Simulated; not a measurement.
C2H3BrKO: results and run times by method

C2H3BrKO (SMILES CC#[O+].[K][Br]) has 8 atoms, and is taken here with a charge of +1 and with spin multiplicity 1. A run at the B3LYP-D3(BJ)/def2-TZVPD level (234 basis functions) took 1.7 min, on 1 thread of an Intel Xeon at 2.7 GHz. Every run below took under five minutes.

Neighbour distances: K–Br 2.85 Å, C–O 1.11 Å, C–C 1.42 Å, C–H 1.10 Å. No bond of normal length joins C2H3O and KBr, which come within 3.46 Å. Single points, computed with an electronic-structure code. Settings: def2-TZVPD (234 functions). Hardware for each run: 1 thread of an Intel Xeon at 2.7 GHz.

Method          Energy (hartree)  Wall time
PBE-D3(BJ)-ATM  −3326.35595       4.6 min
B3LYP-D3(BJ)    −3327.18258       1.7 min

No cost ratio is given, because of searches for a lower state.

The B3LYP-D3(BJ) run was launched with:
    dft run job.yaml --threads 1 --pin off --max-ram 2610MiB --events-out events.jsonl --progress --plain --runs-dir runs

Each time is the wall time of a single run on a shared host, where other jobs can slow it. The times of the program are those of a development build of December 2026. Unless noted, its times include a search for a lower state from other starts. The results hold for the settings shown, and need not be converged.
